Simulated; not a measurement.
How long does HSE06 take for GeO2?

The system is a periodic cell of composition GeO2. A run at the HSE06 level (72 atoms, 1×1×1 shifted k mesh) took 7.5 min, on 7 threads of an Arm Neoverse V2. Every run below took under ten minutes.

Cell: 72 atoms, space group P3_121, edges of 9.982, 9.982 and 11.379 Å, angles of 90°, 90° and 120°, 13.64 Å³ per atom. Single points with forces, populations and analysis of states, computed with an electronic-structure code. Settings: no spin polarisation.

Method  Basis        k mesh         Gap (eV)  Largest force (eV/Å)  Wall time  Hardware                                       Notes
PBEsol  PAW, 420 eV  1×1×1 shifted  4.22      0.012                 36 s       7 threads, Arm Neoverse V2                     symmetry off; also stress
r²SCAN  PAW, 500 eV  1×1×1 shifted  4.95      0.260                 75 s       7 threads, Arm Neoverse V2                     symmetry off
HSE06   PAW, 420 eV  1×1×1 shifted  6.21      0.418                 7.5 min    7 threads, Arm Neoverse V2                     symmetry off
HSE06   PAW, 420 eV  1×1×1          5.33      0.428                 28 s       1 × NVIDIA GB300 + 8 threads, Arm Neoverse V2

No ratio to PBEsol is drawn for r²SCAN, HSE06 (CPU) or HSE06 (GPU), since the runs differ in hardware or settings. From PBEsol to HSE06 (CPU) the gap goes from 4.22 to 6.21 eV.

The HSE06 (CPU) run was launched with:
    dft run in.yaml --threads 7 --pin off --max-ram 13300MiB --runs-dir r --events-out ev --progress --plain

Each time is the wall time of a single run on a shared host, where other jobs can slow it. Other jobs may have used the GPU too. The times of the program are those of a development build of December 2026. Gaps are read on the k mesh, which can miss the band edges. The 1×1×1 mesh is coarse, and a denser one would cost more. The results hold for the settings shown, and need not be converged.
